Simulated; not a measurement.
# C2H8FGeNO: results and run times by method

C2H8FGeNO (SMILES C[NH][GeH]([F])[O]C) has 14 atoms, and is taken here as neutral and with spin multiplicity 1. A run at the CCSD(T)/def2-TZVPP level (315 basis functions) took 5.5 s, on one NVIDIA H100 GPU and 2 threads of an AMD EPYC 7R13 (Zen 3). Every run below took under ten seconds.

Neighbour distances include: Ge–F 1.74 Å, Ge–O 1.75 Å, Ge–N 1.81 Å, C–O 1.41 Å. Single points, computed with an electronic-structure code. Each one ran with one NVIDIA H100 GPU and 2 threads of an AMD EPYC 7R13 (Zen 3).

| Method | Basis | Energy (hartree) | Correlation energy (hartree) | HOMO–LUMO gap (eV) | Dipole (D) | Wall time | Notes |
| --- | --- | --- | --- | --- | --- | --- | --- |
| PBE-D4 | def2-TZVPP (315 functions) | −2387.37824 | – | 5.43 | 2.42 | 2.6 s | also forces |
| r²SCAN-D4 | def2-TZVPP (315 functions) | −2387.87706 | – | 6.19 | 2.47 | 2.7 s | also forces |
| PBE0-D4 | def2-TZVPP (315 functions) | −2387.44860 | – | 7.81 | – | 2.4 s |  |
| ωB97M-V | def2-TZVPP (315 functions) | −2387.80986 | – | 11.73 | 2.48 | 4.5 s | also forces |
| ωB97X-V | def2-TZVPP (315 functions) | −2387.75567 | – | 12.24 | – | 2.9 s |  |
| B2PLYP | def2-TZVPP (315 functions) | −2387.45566 | – | – | – | 2.9 s | 14 frozen orbitals |
| MP2 | def2-QZVPP (614 functions) | −2386.41472 | −1.64738 | – | – | 4.9 s | 14 frozen orbitals |
| CCSD(T) | def2-TZVPP (315 functions) | −2386.09334 | −1.38343 | – | – | 5.5 s | 14 frozen orbitals |

No ratio to PBE-D4/def2-TZVPP is drawn for the higher levels, because of different settings or a GPU on a shared host.

The CCSD(T)/def2-TZVPP run was launched with `dft run in.yaml --threads 2 --pin off --events-out ev --progress --plain --max-ram 22528MiB --backend cuda --devices 0, --max-vram 18GiB`.

Times are wall-clock times, each measured once on a shared host, where other jobs can slow it. Other jobs may have used the GPU too. The times of the program are those of a development build of December 2026. Unless noted, its times include a search for a lower state from other starts. The results hold for the settings shown, and need not be converged.
